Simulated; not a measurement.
# Timings for NaLi2Sb: PBE and r²SCAN

The system is a crystal of composition NaLi2Sb. A relaxation of cell and atoms at the r²SCAN level (4 atoms, 8×8×8 k mesh) finished in 21 s, on 1 thread of an Arm Neoverse V1. Every run below took under a minute.

Starting cell: 4 atoms, space group Fm-3m, edges of 4.805 Å, angles of 60°, 19.61 Å³ per atom. Relaxations of cell and atoms, computed with an electronic-structure code. Settings: an 8×8×8 k mesh; no spin polarisation. Each run used 1 thread of an Arm Neoverse V1.

| Method | Basis | Relaxed volume (Å³/atom) | Gap (eV) | Wall time |
| --- | --- | --- | --- | --- |
| PBE | PAW, 420 eV | 19.98 | 0.69 | 14 s |
| r²SCAN | PAW, 500 eV | 19.74 | 1.20 | 21 s |

No ratio is drawn from the two times, since the runs differ in settings.

The r²SCAN run was launched with `dft run input.yaml --threads 1 --pin off --max-ram 2560MiB --backend cpu --events-out ev --progress --plain --runs-dir out`.

Times are wall-clock times, each measured once on a host shared with other jobs, which makes it rough. The program was a development build of December 2026, and later builds may differ in speed. Gaps are read on the k mesh, which can miss the band edges. The results hold for the settings shown, and need not be converged.
